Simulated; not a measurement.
# Timings for CH2Cl2FSi: BLYP, CCSD(T) and more

CH2Cl2FSi (SMILES [CH2][Si](F)(Cl)Cl) has 7 atoms, and is taken here as neutral and with spin multiplicity 2. A run at the CCSD(T)/def2-TZVPP level (216 basis functions) needed 3.7 min, on 4 threads of an Intel Xeon Platinum 8124M. Every run below took under five minutes.

Neighbour distances: Si–Cl 2.03 Å, Si–F 1.58 Å, Si–C 1.81 Å, C–H 1.08 Å. Single points, computed with an electronic-structure code. Settings: unrestricted. Hardware for each run: 4 threads of an Intel Xeon Platinum 8124M.

| Method | Basis | Energy (hartree) | Correlation energy (hartree) | Dipole (D) | Wall time | Notes |
| --- | --- | --- | --- | --- | --- | --- |
| BLYP-D4 | def2-TZVPP (216 functions) | −1349.24939 | – | – | 3.2 s |  |
| revPBE-D4 | def2-TZVPP (216 functions) | −1349.00959 | – | – | 3.3 s |  |
| B97M-V | def2-TZVPP (216 functions) | −1348.92798 | – | – | 11 s |  |
| r²SCAN-D4 | def2-TZVPP (216 functions) | −1349.13054 | – | 1.99 | 8.0 s | also forces |
| BHLYP-D4 | def2-TZVPP (216 functions) | −1349.22872 | – | – | 7.0 s |  |
| HSE06-D4 | def2-TZVPP (216 functions) | −1348.68349 | – | – | 7.0 s |  |
| PBE0-D4 | def2-TZVPP (216 functions) | −1348.71202 | – | – | 6.0 s |  |
| B2PLYP | def2-TZVPP (216 functions) | −1348.80588 | – | – | 7.5 s | 17 frozen orbitals |
| MP2 | def2-QZVPP (384 functions) | −1347.65516 | −0.95894 | – | 17 s | 17 frozen orbitals |
| RPA@PBE | def2-TZVPP (216 functions) | −1348.01246 | −1.42046 | – | 8.5 s | 17 frozen orbitals |
| CCSD(T) | def2-TZVPP (216 functions) | −1347.61404 | −0.95915 | – | 3.7 min | 17 frozen orbitals |

No ratio to BLYP-D4/def2-TZVPP is drawn for the higher levels, because of different settings or searches for a lower state.

The CCSD(T)/def2-TZVPP run was launched with `dft run in.yaml --threads 4 --pin off --events-out ev --progress --plain --max-ram 10444MiB`.

Each time is the wall time of a single run on a shared host, where other jobs can slow it. The times of the program are those of a development build of December 2026. Unless noted, its times include a search for a lower state from other starts. Results belong to these settings; their convergence is not shown here.
